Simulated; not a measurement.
C2H7GaN2 at 8 levels of theory: results, times and hardware

C2H7GaN2 has 12 atoms, and is taken here as neutral and with spin multiplicity 1. A run at the CCSD(T)/def2-TZVPP level (270 basis functions) needed 5.9 min, on 4 threads of an Arm Neoverse V1. Every run below took under ten minutes.

Neighbour distances include: Ga–N 2.01 to 2.04 Å, Ga–C 2.42 Å, C–N 1.31 to 1.43 Å, Ga–H 1.57 Å. Single points, computed with an electronic-structure code. Each one ran with 4 threads of an Arm Neoverse V1.

Method     Basis                       Energy (hartree)  Correlation energy (hartree)  HOMO–LUMO gap (eV)  Dipole (D)  Wall time  Notes
PBE-D4     def2-TZVPP (270 functions)  −2114.34772       –                             4.67                2.89        3.3 s      also forces
r²SCAN-D4  def2-TZVPP (270 functions)  −2114.75494       –                             5.10                2.97        7.0 s      also forces
B3LYP-D4   def2-TZVPP (270 functions)  −2114.94286       –                             6.41                3.00        6.5 s      also forces
PBE0-D4    def2-TZVPP (270 functions)  −2114.40114       –                             6.89                –           4.1 s
ωB97X-V    def2-TZVPP (270 functions)  −2114.63700       –                             11.12               –           12 s
B2PLYP     def2-TZVPP (270 functions)  −2114.34586       –                             –                   –           8.0 s      13 frozen orbitals
MP2        def2-QZVPP (527 functions)  −2113.37387       −1.27923                      –                   –           41 s       13 frozen orbitals
CCSD(T)    def2-TZVPP (270 functions)  −2113.09817       −1.05276                      –                   –           5.9 min    13 frozen orbitals

On like hardware and at like settings, r²SCAN-D4/def2-TZVPP took about 2.1 times as long as PBE-D4/def2-TZVPP, and B3LYP-D4/def2-TZVPP about 2.0 times. No ratio to PBE-D4/def2-TZVPP is drawn for the other higher levels, since the runs differ in settings.

The CCSD(T)/def2-TZVPP run was launched with:
    dft run in.yaml --threads 4 --pin off --events-out ev --progress --plain --max-ram 10444MiB

Each time is the wall time of a single run on a shared host, where other jobs can slow it. The program was a development build of December 2026, and later builds may differ in speed. Unless noted, its times include a search for a lower state from other starts. The results hold for the settings shown, and need not be converged.
